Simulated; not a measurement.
# CH6FNOSi: results and run times by method

CH6FNOSi (SMILES OCN[SiH2]F) has 11 atoms, and is taken here as neutral and with spin multiplicity 1. A run at the CCSD(T)/def2-TZVPP level (250 basis functions) finished in 2.8 min, on 4 threads of an Arm Neoverse V1. Every run below took under five minutes.

Neighbour distances include: Si–F 1.61 Å, Si–N 1.70 Å, C–O 1.41 Å, C–N 1.44 Å. Single points, computed with an electronic-structure code. Hardware for each run: 4 threads of an Arm Neoverse V1.

| Method | Basis | Energy (hartree) | Correlation energy (hartree) | HOMO–LUMO gap (eV) | Dipole (D) | Wall time | Notes |
| --- | --- | --- | --- | --- | --- | --- | --- |
| PBE-D4 | def2-TZVPP (250 functions) | −560.79981 | – | 6.05 | 1.20 | 2.5 s | also forces |
| r²SCAN-D4 | def2-TZVPP (250 functions) | −561.08479 | – | 6.84 | 1.23 | 4.5 s | also forces |
| B3LYP-D4 | def2-TZVPP (250 functions) | −561.28181 | – | 7.87 | 1.32 | 4.4 s | also forces |
| PBE0-D4 | def2-TZVPP (250 functions) | −560.83803 | – | 8.40 | – | 2.7 s |  |
| ωB97X-V | def2-TZVPP (250 functions) | −561.11034 | – | 12.82 | – | 6.5 s |  |
| B2PLYP | def2-TZVPP (250 functions) | −560.94370 | – | – | – | 4.7 s | 9 frozen orbitals |
| MP2 | def2-QZVPP (478 functions) | −560.36639 | −1.07618 | – | – | 21 s | 9 frozen orbitals |
| CCSD(T) | def2-TZVPP (250 functions) | −560.33087 | −1.06329 | – | – | 2.8 min | 9 frozen orbitals |

At the same numerical settings on the same kind of machine, r²SCAN-D4/def2-TZVPP took about 1.8 times as long as PBE-D4/def2-TZVPP, and B3LYP-D4/def2-TZVPP about 1.7 times. No ratio to PBE-D4/def2-TZVPP is drawn for the other higher levels, since the runs differ in settings.

The CCSD(T)/def2-TZVPP run was launched with `dft run in.yaml --threads 4 --pin off --events-out ev --progress --plain --max-ram 10444MiB`.

Each time is the wall time of a single run on a host shared with other jobs, which makes it rough. The times of the program are those of a development build of December 2026. Unless noted, its times include a search for a lower state from other starts. The results hold for the settings shown, and need not be converged.
